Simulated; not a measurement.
# Timings for Rh2Ge: PBE and r²SCAN

The system is a crystal of composition Rh2Ge. A run at the r²SCAN level (9 atoms, 6×6×8 k mesh) finished in 34 s, on 1 thread of an Intel Xeon 6975P-C (Granite Rapids). Every run below took under five minutes.

Starting cell: 9 atoms, space group P-62m, edges of 6.327, 6.327 and 3.820 Å, angles of 90°, 90° and 120°, 14.72 Å³ per atom. Relaxation of cell and atoms, run with an electronic-structure code. Settings: plane waves to 420 eV with PAW; a 6×6×8 k mesh; no spin polarisation. PBE took 78 s on 1 thread of an Intel Xeon 6975P-C (Granite Rapids). Result: relaxed volume 14.71 Å³/atom, no gap.

Another cell: 9 atoms, space group P-62m, edges of 6.328, 6.328 and 3.817 Å, angles of 90°, 90° and 120°, 14.71 Å³ per atom. Single point with forces and stress, computed with an electronic-structure code. Settings: plane waves to 500 eV with PAW; a 6×6×8 k mesh; no spin polarisation. r²SCAN took 34 s on 1 thread of an Intel Xeon 6975P-C (Granite Rapids). Result: no gap, pressure −5.2 GPa, largest force 0.101 eV/Å.

The r²SCAN run was launched with `dft run input.yaml --threads 1 --pin off --max-ram 2560MiB --backend cpu --events-out ev --progress --plain --runs-dir out`.

Times are wall-clock times, each measured once on a shared host, where other jobs can slow it. The program was a development build of December 2026, and later builds may differ in speed. Results belong to these settings; their convergence is not shown here.
